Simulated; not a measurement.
# What r²SCAN and CCSD(T) cost for CH6FSi2

CH6FSi2 (SMILES C[Si](F)[SiH3]) has 10 atoms, and is taken here as neutral and with spin multiplicity 2. A run at the CCSD(T)/def2-SVP level (94 basis functions) finished in 16 s, on 2 threads of an Arm Neoverse V1. Every run below took under a minute.

Neighbour distances include: Si–Si 2.35 Å, Si–F 1.65 Å, Si–C 1.87 Å, Si–H 1.49 to 1.50 Å. Single points, computed with an electronic-structure code. Settings: unrestricted. Each one ran with 2 threads of an Arm Neoverse V1.
- MP2 (def2-TZVPP, 230 functions; 12 frozen orbitals): 6.6 s; energy −719.43195 hartree, correlation energy −0.65444 hartree
- CCSD(T) (def2-SVP, 94 functions; 12 frozen orbitals): 16 s; energy −718.96888 hartree, correlation energy −0.57589 hartree

No cost ratio is given, since the runs differ in settings.

Another geometry was used too. Neighbour distances include: Si–Si 2.29 Å, Si–F 1.65 Å, Si–C 1.91 Å, Si–H 1.47 Å. Single point, run with an electronic-structure code. Settings: def2-SVP (94 functions); unrestricted; no search from other starts. r²SCAN-D4 took 2.8 s on 2 threads of an Arm Neoverse V1. Result: energy −720.13818 hartree.

The CCSD(T)/def2-SVP run was launched with `dft run input.yaml --threads 2 --pin off --max-ram 4350MiB --events-out events.jsonl --progress --plain --runs-dir runs`.

Each time is the wall time of a single run on a host shared with other jobs, which makes it rough. The times of the program are those of a development build of December 2026. Unless noted, its times include a search for a lower state from other starts. The results hold for the settings shown, and need not be converged.
